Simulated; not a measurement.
# Timings for C2H3CuFN: PBE, PBE0 and more

C2H3CuFN has 8 atoms, and is taken here as neutral and with spin multiplicity 3, which need not be its ground state. A run at the PBE0-D4/def2-TZVP level (187 basis functions) took 48 s, on 4 threads of an Arm Neoverse V2.

Neighbour distances include: Cu–F 1.75 Å, Cu–N 1.79 Å, C–N 1.17 Å, C–C 1.45 Å. Single points, computed with an electronic-structure code. Settings: def2-TZVP (187 functions); unrestricted; no search from other starts. Each run used 4 threads of an Arm Neoverse V2.

| Method | Energy (hartree) | Wall time | Notes |
| --- | --- | --- | --- |
| PBE-D4 | −1872.61922 | 14 s | started from an earlier run |
| r²SCAN-D4 | −1872.98776 | 44 s | started from an earlier run |
| PBE0-D4 | −1872.61480 | 48 s |  |

No ratio to PBE-D4 is drawn for r²SCAN-D4 or PBE0-D4, because of different settings or a start from an earlier run.

The PBE0-D4 run was launched with `dft run in.yaml --threads 4 --pin off --events-out ev --progress --plain --max-ram 3916MiB`.

Each time is the wall time of a single run on a shared host, where other jobs can slow it. The times of the program are those of a development build of December 2026. Results belong to these settings; their convergence is not shown here.
